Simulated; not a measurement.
# C4H11BFN: results and run times by method

C4H11BFN (SMILES C[N+]1([BH2-]F)CCC1) has 18 atoms, and is taken here as neutral and with spin multiplicity 1. A run at the CCSD(T)/def2-SVP level (153 basis functions) needed 45 s, on 4 threads of an Arm Neoverse V2. Every run below took under a minute.

Neighbour distances include: B–F 1.40 Å, C–N 1.47 to 1.51 Å, C–C 1.54 Å, B–N 1.66 Å. Single points, computed with an electronic-structure code. Each one ran with 4 threads of an Arm Neoverse V2.
- MP2 (def2-TZVPP, 371 functions; 7 frozen orbitals): 14 s; energy −337.87732 hartree, correlation energy −1.27645 hartree
- CCSD(T) (def2-SVP, 153 functions; 7 frozen orbitals): 45 s; energy −337.34812 hartree, correlation energy −1.13005 hartree

No ratio is drawn from the two times, since the runs differ in settings.

Another geometry was used too. Neighbour distances include: B–F 1.39 Å, C–N 1.45 to 1.48 Å, C–C 1.53 Å, B–N 1.66 Å. Single point, computed with an electronic-structure code. Settings: def2-SVP (153 functions); no search from other starts. r²SCAN-D4 took 2.0 s on 4 threads of an Arm Neoverse V2. Result: energy −338.07240 hartree.

The CCSD(T)/def2-SVP run was launched with `dft run input.yaml --threads 4 --pin off --max-ram 7830MiB --events-out events.jsonl --progress --plain --runs-dir runs`.

Times are wall-clock times, each measured once on a host shared with other jobs, which makes it rough. The program was a development build of December 2026, and later builds may differ in speed. Unless noted, its times include a search for a lower state from other starts. Results belong to these settings; their convergence is not shown here.
